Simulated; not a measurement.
# LiAlSiH4O: results and run times by method

LiAlSiH4O has 8 atoms, and is taken here as neutral and with spin multiplicity 1. A run at the CCSD(T)/def2-TZVPP level (190 basis functions) finished in 35 s, on 2 threads of an Arm Neoverse V2.

Neighbour distances include: Al–Si 2.41 Å, Si–O 1.59 Å, Li–O 1.64 Å, Si–H 1.52 Å. No bond of normal length joins LiAlSiH2O, H and H, which come within 0.82 Å. Single points, computed with an electronic-structure code. Settings: def2-TZVPP (190 functions). Each one ran with 2 threads of an Arm Neoverse V2.

| Method | Energy (hartree) | Correlation energy (hartree) | HOMO–LUMO gap (eV) | Wall time | Notes |
| --- | --- | --- | --- | --- | --- |
| PBE-D4 | −616.73131 | – | – | 2.0 s |  |
| r²SCAN-D4 | −617.01994 | – | – | 4.1 s |  |
| B3LYP-D4 | −617.18276 | – | – | 2.6 s |  |
| PBE0-D4 | −616.77804 | – | 2.97 | 2.6 s |  |
| ωB97M-V | −617.03266 | – | – | 9.5 s |  |
| CCSD(T) | −616.07950 | −0.56743 | – | 35 s | 11 frozen orbitals |

At the same numerical settings on the same kind of machine, r²SCAN-D4 took about 2.0 times as long as PBE-D4, ωB97M-V about 4.8 times and CCSD(T) about 18 times.

The CCSD(T) run was launched with `dft run in.yaml --threads 2 --pin off --events-out ev --progress --plain --max-ram 4352MiB`.

Times are wall-clock times, each measured once on a shared host, where other jobs can slow it. The program was a development build of December 2026, and later builds may differ in speed. Unless noted, its times include a search for a lower state from other starts. Results belong to these settings; their convergence is not shown here.
